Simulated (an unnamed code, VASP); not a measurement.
Rh2CdGa: results and run times by method

The system is a crystal of composition Rh2CdGa. A relaxation of cell and atoms at the r²SCAN level (4 atoms, 12×12×12 k mesh) finished in 2.1 min in the unnamed code, on 1 thread of an Arm Neoverse V1.

Starting cell: 4 atoms, space group Fm-3m, edges of 4.426 Å, angles of 60°, 15.33 Å³ per atom. Relaxation of cell and atoms, computed with the unnamed code. Settings: plane waves to 500 eV with PAW; a 12×12×12 k mesh; no spin polarisation. r²SCAN took 2.1 min on 1 thread of an Arm Neoverse V1. Result: relaxed volume 14.86 Å³/atom, no gap.

The cell is the same as at the start above. Single point with fields on a grid, computed with VASP 6.6.1. Settings: plane waves to 500 eV with PAW (Cd, Ga_d, Rh_pv); a 6×6×6 k mesh; no spin polarisation; PBE. Result: no gap, pressure 0.8 GPa.

The r²SCAN run was launched with:
    dft run input.yaml --threads 1 --pin off --max-ram 2560MiB --backend cpu --events-out ev --progress --plain --runs-dir out

Times are wall-clock times, each measured once on a shared host, where other jobs can slow it. The times of the unnamed code are those of a development build of December 2026. The results hold for the settings shown, and need not be converged.
